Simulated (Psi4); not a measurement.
# How long does CCSD take for B2NH3F?

B2NH3F (SMILES [BH]NBF) has 7 atoms, and is taken here as neutral and with spin multiplicity 2. A run at the CCSD/6-311+G** level (106 basis functions) needed 73 s in Psi4, on 1 thread of an AMD EPYC 9R45 (Zen 5). Every run below took under five minutes.

Neighbour distances: B–F 1.32 Å, B–N 1.41 to 1.42 Å, N–H 1.01 Å, B–H 1.17 Å. Single points, run with Psi4 1.11. Settings: 6-311+G** (106 functions); unrestricted.

| Method | Energy (hartree) | Correlation energy (hartree) | Dipole (D) | Wall time | Hardware | Notes |
| --- | --- | --- | --- | --- | --- | --- |
| ωB97M-V | −206.12626 | – | 1.89 | 2.7 min | 1 thread, Intel Xeon Platinum 8488C (Sapphire Rapids) |  |
| B2PLYP | −206.02472 | – | – | 32 s | 1 thread, Intel Xeon Platinum 8488C (Sapphire Rapids) | 4 frozen orbitals; density fitting for correlation |
| CCSD | −205.68673 | −0.55727 | – | 73 s | 1 thread, AMD EPYC 9R45 (Zen 5) | 4 frozen orbitals |

No ratio to ωB97M-V is drawn for B2PLYP or CCSD, since the runs differ in hardware or settings.

The CCSD run was launched with `python run.py`.

Each time is the wall time of a single run on a shared host, where other jobs can slow it. The results hold for the settings shown, and need not be converged.
